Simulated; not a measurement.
# What HF and r²SCAN cost for Si2NH5F

Si2NH5F (SMILES N[SiH2][SiH+]F) has 9 atoms, and is taken here with a charge of +1 and with spin multiplicity 1. A run at the r²SCAN-D4/def2-SVP level (89 basis functions) needed 2.5 s, on 1 thread of an Intel Xeon Platinum 8259CL (Cascade Lake).

Neighbour distances include: Si–Si 2.43 Å, Si–F 1.59 Å, Si–N 1.69 Å, Si–H 1.46 to 1.47 Å. Single points, computed with an electronic-structure code. Each one ran with 1 thread of an Intel Xeon Platinum 8259CL (Cascade Lake).

| Method | Basis | Energy (hartree) | HOMO–LUMO gap (eV) | Wall time | Notes |
| --- | --- | --- | --- | --- | --- |
| r²SCAN-D4 | def2-SVP (89 functions) | −735.90518 | 2.02 | 2.5 s | no search from other starts |
| HF | STO-3G (33 functions) | −725.72862 | – | 0.28 s |  |

No ratio is drawn from the two times, since the runs differ in settings.

The r²SCAN-D4/def2-SVP run was launched with `dft run input.yaml --threads 1 --pin off --max-ram 2610MiB --events-out events.jsonl --progress --plain --runs-dir runs`.

Each time is the wall time of a single run on a shared host, where other jobs can slow it. The program was a development build of December 2026, and later builds may differ in speed. Unless noted, its times include a search for a lower state from other starts. Results belong to these settings; their convergence is not shown here.
